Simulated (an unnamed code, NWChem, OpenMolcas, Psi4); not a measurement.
# C2H6B at 13 levels of theory: results, times and hardware

C2H6B (SMILES [BH]CC) has 9 atoms, and is taken here as neutral and with spin multiplicity 4, which need not be its ground state. A run at the CCSD(T)/def2-SVPD level (108 basis functions) took 87 s in the unnamed code, on 1 thread of an Intel Xeon Platinum 8259CL (Cascade Lake).

Neighbour distances: C–C 1.52 Å, B–C 1.54 Å, C–H 1.09 to 1.10 Å, B–H 1.20 Å. Single points, computed with the unnamed code. Settings: def2-SVPD (108 functions); unrestricted. Each one ran with 1 thread of an Intel Xeon Platinum 8259CL (Cascade Lake).

| Method | Energy (hartree) | Correlation energy (hartree) | Wall time | Notes |
| --- | --- | --- | --- | --- |
| BLYP | −104.24069 | – | 13 s |  |
| PBE | −104.15462 | – | 14 s |  |
| r²SCAN | −104.24576 | – | 20 s |  |
| HF | −103.56590 | – | 6.3 s |  |
| B3LYP | −104.31427 | – | 14 s |  |
| CAM-B3LYP | −104.22843 | – | 18 s |  |
| PBE0 | −104.17280 | – | 15 s |  |
| B2PLYP | −104.16957 | – | 17 s | 3 frozen orbitals |
| MP2 | −103.92006 | −0.35416 | 6.3 s | 3 frozen orbitals |
| CCSD(T) | −103.98634 | −0.42044 | 87 s | 3 frozen orbitals |

No ratio to PBE is drawn for the higher levels, because of different settings or searches for a lower state. MP2 gives 84 % of the correlation energy of CCSD(T). The T1 diagnostic reaches 0.045, so coupled cluster is less dependable here than usual.

The geometry is the same as above. Single points, run with Psi4 1.11. Settings: def2-SVPD (108 functions); unrestricted. Each run used 1 thread of an Intel Xeon 6975P-C (Granite Rapids).

| Method | Energy (hartree) | Correlation energy (hartree) | Dipole (D) | Notes |
| --- | --- | --- | --- | --- |
| HSE06 | −104.18208 | – | 3.17 | also forces |
| DSD-PBEP86 | −104.05071 | – | – | 3 frozen orbitals |
| MP3 | −103.96001 | −0.39411 | – | 3 frozen orbitals |

The geometry is the same as above. Single points, run with OpenMolcas 26.06. Settings: def2-SVPD (108 functions); unrestricted. Each one ran with 1 thread of an AMD EPYC 7R43 (Zen 3).

| Method | Energy (hartree) | Dipole (D) |
| --- | --- | --- |
| PBE | −104.15462 | 3.24 |
| r²SCAN | −104.24576 | 3.27 |
| HF | −103.56590 | 3.97 |
| PBE0 | −104.17280 | 3.17 |

The geometry is the same as above. Single points, run with NWChem 7.3.0. Settings: def2-SVPD (108 functions); unrestricted. Each one ran with 1 thread of an Intel Xeon Platinum 8259CL (Cascade Lake).

| Method | Energy (hartree) | Correlation energy (hartree) | Dipole (D) | Notes |
| --- | --- | --- | --- | --- |
| PBE | −104.15462 | – | 3.24 |  |
| HF | −103.56590 | – | 3.97 |  |
| PBE0 | −104.17280 | – | 3.17 |  |
| MP2 | −103.92006 | −0.35416 | – | 3 frozen orbitals |

The CCSD(T) run was launched with `dft run job.yaml --threads 1 --pin off --max-ram 3480MiB --events-out events.jsonl --progress --plain --runs-dir runs`.

Times are wall-clock times, each measured once on a shared host, where other jobs can slow it. The unnamed code was a development build of December 2026, and later builds may differ in speed. Unless noted, its times include a search for a lower state from other starts. Results belong to these settings; their convergence is not shown here.
